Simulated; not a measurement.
NbH3SeO3: results and run times by method

NbH3SeO3 has 8 atoms, and is taken here as neutral and with spin multiplicity 3, which need not be its ground state. A run at the PBE0-D4/def2-TZVP level (199 basis functions) took 37 s, on 4 threads of an Intel Xeon at 2.5 GHz. Every run below took under a minute.

Neighbour distances: Nb–Se 2.30 Å, Nb–O 1.89 Å, O–H 0.97 Å. Single points, run with an electronic-structure code. Settings: def2-TZVP (199 functions); unrestricted; no search from other starts; core potential. Each run used 4 threads of an Intel Xeon at 2.5 GHz.

Method     Energy (hartree)  Wall time  Notes
PBE-D4     −2685.66913       15 s       started from an earlier run
r²SCAN-D4  −2686.14867       42 s       started from an earlier run
PBE0-D4    −2685.69954       37 s

No ratio to PBE-D4 is drawn for r²SCAN-D4 or PBE0-D4, because of different settings or a start from an earlier run.

The PBE0-D4 run was launched with:
    dft run in.yaml --threads 4 --pin off --events-out ev --progress --plain --max-ram 3916MiB

Each time is the wall time of a single run on a host shared with other jobs, which makes it rough. The times of the program are those of a development build of December 2026. Results belong to these settings; their convergence is not shown here.
